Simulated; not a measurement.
# C3H11NSi: results and run times by method

C3H11NSi (SMILES CCN(C)[SiH3]) has 16 atoms, and is taken here as neutral and with spin multiplicity 3, which need not be its ground state. A run at the B2GP-PLYP/def2-mTZVP level (131 basis functions) took 3.3 s, on 4 threads of an Arm Neoverse V1. Every run below took under a minute.

Neighbour distances include: Si–N 1.72 Å, C–N 1.44 to 1.45 Å, C–C 1.52 Å, Si–H 1.49 to 1.50 Å. Single points, run with an electronic-structure code. Hardware for each run: 4 threads of an Arm Neoverse V1.
- PBEsol (cc-pVTZ-DK, 308 functions; restricted open-shell; also forces): 14 s; energy −464.05771 hartree, dipole 3.76 D
- B2GP-PLYP (def2-mTZVP, 131 functions; 9 frozen orbitals; unrestricted; no search from other starts): 3.3 s; energy −464.57110 hartree

No cost ratio is given, since the runs differ in settings.

The B2GP-PLYP/def2-mTZVP run was launched with `dft run in.yaml --threads 4 --pin off --events-out ev --progress --plain --max-ram 11315MiB`.

Each time is the wall time of a single run on a shared host, where other jobs can slow it. The program was a development build of December 2026, and later builds may differ in speed. Unless noted, its times include a search for a lower state from other starts. The results hold for the settings shown, and need not be converged.
